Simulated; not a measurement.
# Ca3O3 at 3 levels of theory: results, times and hardware

Ca3O3 has 6 atoms, and is taken here as neutral and with spin multiplicity 3, which need not be its ground state. A run at the PBE0-D4/def2-TZVP level (201 basis functions) took 30 s, on 4 threads of an Arm Neoverse V2. Every run below took under a minute.

Neighbour distances: Ca–Ca 3.12 to 4.17 Å, Ca–O 1.98 to 2.36 Å. Single points, run with an electronic-structure code. Settings: def2-TZVP (201 functions); unrestricted; no search from other starts. Hardware for each run: 4 threads of an Arm Neoverse V2.

| Method | Energy (hartree) | Wall time | Notes |
| --- | --- | --- | --- |
| PBE-D4 | −2257.82063 | 16 s | started from an earlier run |
| r²SCAN-D4 | −2258.48734 | 40 s | started from an earlier run |
| PBE0-D4 | −2257.90622 | 30 s |  |

No ratio to PBE-D4 is drawn for r²SCAN-D4 or PBE0-D4, because of different settings or a start from an earlier run.

The PBE0-D4 run was launched with `dft run in.yaml --threads 4 --pin off --events-out ev --progress --plain --max-ram 4787MiB`.

Each time is the wall time of a single run on a host shared with other jobs, which makes it rough. The program was a development build of December 2026, and later builds may differ in speed. The results hold for the settings shown, and need not be converged.
